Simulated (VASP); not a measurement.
# The cost of calculations on BSbH2

The system is a slab of composition BSbH2. A run at the r²SCAN level (4 atoms, 9×9×1 k mesh) needed 37 min in VASP, with 1 MPI rank on an AMD EPYC 7571.

Cell: 4 atoms, edges of 3.732, 3.732 and 32.000 Å, angles of 90°, 90° and 120°. Single points with forces and stress, computed with VASP 6.6.1. Settings: a 9×9×1 k mesh; no spin polarisation.
- PBE-D3(BJ) (plane waves to 420 eV with PAW (B, H, Sb_d_GW)): 4.0 min with 1 MPI rank on an Intel Xeon Platinum 8259CL (Cascade Lake); gap 2.69 eV, largest force 0.019 eV/Å
- r²SCAN (plane waves to 460 eV with PAW (B, H, Sb_d_GW); also fields on a grid): 37 min with 1 MPI rank on an AMD EPYC 7571; gap 2.92 eV, largest force 0.140 eV/Å

No ratio is drawn from the two times, since the runs differ in hardware and settings. The time of r²SCAN includes a first step with PBE, which took 6.5 min.

Each step of the r²SCAN run was launched with `mpirun -np 1 vasp_std > vasp.out`.

Each time is the wall time of a single run on a shared host, where other jobs can slow it. Gaps lie between the cell's highest filled and lowest empty level on the k mesh. The results hold for the settings shown, and need not be converged.
